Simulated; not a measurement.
# The cost of calculations on Mg23BiF48

The system is a supercell of composition Mg23BiF48 with a charge of +3 per cell. A run at the HSE06 level (72 atoms, 1×1×1 shifted k mesh) finished in 16 s, on one NVIDIA GB200 GPU and 8 threads of an Arm Neoverse V2.

Cell: 72 atoms, edges of 9.277, 9.277 and 9.187 Å, angles of 90°, 10.98 Å³ per atom. Single point with forces, populations and analysis of states, computed with an electronic-structure code. Settings: plane waves to 420 eV with PAW; a 1×1×1 shifted k mesh; no spin polarisation; symmetry off. HSE06 took 16 s on one NVIDIA GB200 GPU and 8 threads of an Arm Neoverse V2. Result: gap 1.81 eV, largest force 0.927 eV/Å.

The forces show that the atoms are well away from equilibrium.

Starting cell: 72 atoms, edges of 9.277, 9.277 and 9.187 Å, angles of 90°, 10.98 Å³ per atom. Its atoms' positions may differ from those above. Relaxation of the atoms, run with an electronic-structure code. Further output: populations. Settings: plane waves to 420 eV with PAW; a 1×1×1 shifted k mesh; no spin polarisation; symmetry off. PBEsol took 7.3 s on one NVIDIA GB200 GPU and 8 threads of an Arm Neoverse V2. Result: gap 0.38 eV.

The HSE06 run was launched with `dft run in.yaml --threads 8 --pin off --max-ram 118750MiB --runs-dir r --events-out ev --progress --plain --backend cuda --devices 0, --max-vram 170GiB`.

Times are wall-clock times, each measured once on a shared host, where other jobs can slow it. Other jobs may have used the GPU too. The times of the program are those of a development build of December 2026. Gaps lie between the cell's highest filled and lowest empty level on the k mesh. Results belong to these settings; their convergence is not shown here.
